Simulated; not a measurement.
# GeH6O4 at 2 levels of theory: results, times and hardware

GeH6O4 has 11 atoms, and is taken here as neutral and with spin multiplicity 1. A geometry optimisation at the B3LYP/def2-SVP level (118 basis functions) finished in 43 s, on 4 threads of an Arm Neoverse V2. Every run below took under a minute.

Neighbour distances at the start: Ge–O 1.76 to 1.78 Å, O–H 0.97 Å, H–H 0.72 Å. No bond of normal length joins GeH4O4 and H2, which come within 2.22 Å. Geometry optimisation, run with an electronic-structure code. Settings: def2-SVP (118 functions). B3LYP took 43 s on 4 threads of an Arm Neoverse V2. Result: energy −2381.12716 hartree, dipole 0.39 D.

Neighbour distances at the start: Ge–O 1.77 to 1.80 Å, O–H 0.97 to 0.98 Å, H–H 0.72 Å. No bond of normal length joins GeH4O4 and H2, which come within 2.13 Å. Geometry optimisation, run with an electronic-structure code. Settings: def2-SVP (118 functions). PBE-D4 took 19 s on 4 threads of an Arm Neoverse V2. Result: energy −2380.45039 hartree, dipole 1.95 D.

The B3LYP run was launched with `dft run input.yaml --threads 4 --pin off --max-ram 5120MiB --backend cpu --events-out ev --progress --plain --runs-dir out`.

Times are wall-clock times, each measured once on a shared host, where other jobs can slow it. The program was a development build of December 2026, and later builds may differ in speed. Unless noted, its times include a search for a lower state from other starts. The results hold for the settings shown, and need not be converged.
